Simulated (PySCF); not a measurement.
The cost of calculations on C5H4NO

C5H4NO (SMILES O=c1ccc[c][nH]1) has 11 atoms, and is taken here as neutral and with spin multiplicity 2. A run at the PBE0-D3(BJ)/def2-TZVP level (241 basis functions) finished in 24 s in PySCF, on 1 thread of an Intel Xeon Platinum 8581C (Emerald Rapids). Every run below took under a minute.

Neighbour distances include: C–O 1.21 Å, C–N 1.33 to 1.43 Å, C–C 1.35 to 1.45 Å, N–H 1.02 Å. Single points, run with PySCF 2.14.0 (with in-house routines). Settings: def2-TZVP (241 functions); unrestricted; density fitting. Each one ran with 1 thread of an Intel Xeon Platinum 8581C (Emerald Rapids).

Method       Energy (hartree)  Dipole (D)  Wall time
LDA          −320.24304        2.68        22 s
PBE-D3(BJ)   −322.59294        2.72        27 s
BHandHLYP    −322.76781        3.57        26 s
PBE0-D3(BJ)  −322.59737        3.23        24 s

At the same numerical settings on the same kind of machine, PBE0-D3(BJ) took about 0.89 times as long as PBE-D3(BJ). A ratio under one can come from fewer iterations or a quieter host.

Times are wall-clock times, each measured once on a shared host, where other jobs can slow it. Results belong to these settings; their convergence is not shown here.
